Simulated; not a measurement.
# How long does r²SCAN take for C2H2ClFNa?

C2H2ClFNa (SMILES [CH2][C+](F)[Na-][Cl]) has 7 atoms, and is taken here as neutral and with spin multiplicity 2. A run at the r²SCAN-D4/def2-SVP level (85 basis functions) needed 6.3 s, on 1 thread of an Arm Neoverse V2. Every run below took under ten seconds.

Neighbour distances include: Na–Cl 2.31 Å, Na–C 2.46 Å, C–F 1.35 Å, C–C 1.31 Å. Single points, computed with an electronic-structure code. Settings: unrestricted. Each run used 1 thread of an Arm Neoverse V2.
- r²SCAN-D4 (def2-SVP, 85 functions; no search from other starts): 6.3 s; energy −799.21797 hartree
- HF (STO-3G, 35 functions): 0.30 s; energy −788.42576 hartree

No ratio is drawn from the two times, since the runs differ in settings. ⟨S²⟩ of the unrestricted determinant reaches 1.08, against 0.75 for a pure spin state.

The r²SCAN-D4/def2-SVP run was launched with `dft run input.yaml --threads 1 --pin off --max-ram 2610MiB --events-out events.jsonl --progress --plain --runs-dir runs`.

Each time is the wall time of a single run on a host shared with other jobs, which makes it rough. The program was a development build of December 2026, and later builds may differ in speed. Unless noted, its times include a search for a lower state from other starts. Results belong to these settings; their convergence is not shown here.
